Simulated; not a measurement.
TlInSe2 at 4 levels of theory: results, times and hardware

The system is a crystal of composition TlInSe2. A relaxation of cell and atoms at the HSE06 level (4 atoms, 4×4×4 k mesh) finished in 5.5 min, on 2 threads of an Arm Neoverse V1.

Starting cell: 4 atoms, space group R-3m, edges of 8.058 Å, angles of 29.5°, 28.03 Å³ per atom. Relaxations of cell and atoms, computed with an electronic-structure code. Settings: a 6×6×6 k mesh; no spin polarisation. Each one ran with 2 threads of an Arm Neoverse V1.

Method  Basis        Relaxed volume (Å³/atom)  Gap (eV)  Wall time  Notes
LDA     PAW, 420 eV  25.26                     none      23 s       also fields on a grid
PBEsol  PAW, 420 eV  26.24                     none      20 s
r²SCAN  PAW, 500 eV  27.27                     0.31      42 s

No ratio to LDA is drawn for r²SCAN, since the runs differ in settings.

Starting cell: 4 atoms, space group R-3m, edges of 8.034 Å, angles of 29.2°, 27.27 Å³ per atom. Relaxation of cell and atoms, computed with an electronic-structure code. Settings: plane waves to 420 eV with PAW; a 4×4×4 k mesh; no spin polarisation. HSE06 took 5.5 min on 2 threads of an Arm Neoverse V1. Result: relaxed volume 27.40 Å³/atom, gap 0.46 eV.

The HSE06 run was launched with:
    dft run input.yaml --threads 2 --pin off --max-ram 2211MiB --backend cpu --events-out ev --progress --plain --runs-dir out

Each time is the wall time of a single run on a host shared with other jobs, which makes it rough. The times of the program are those of a development build of December 2026. Gaps are read on the k mesh, which can miss the band edges. The results hold for the settings shown, and need not be converged.
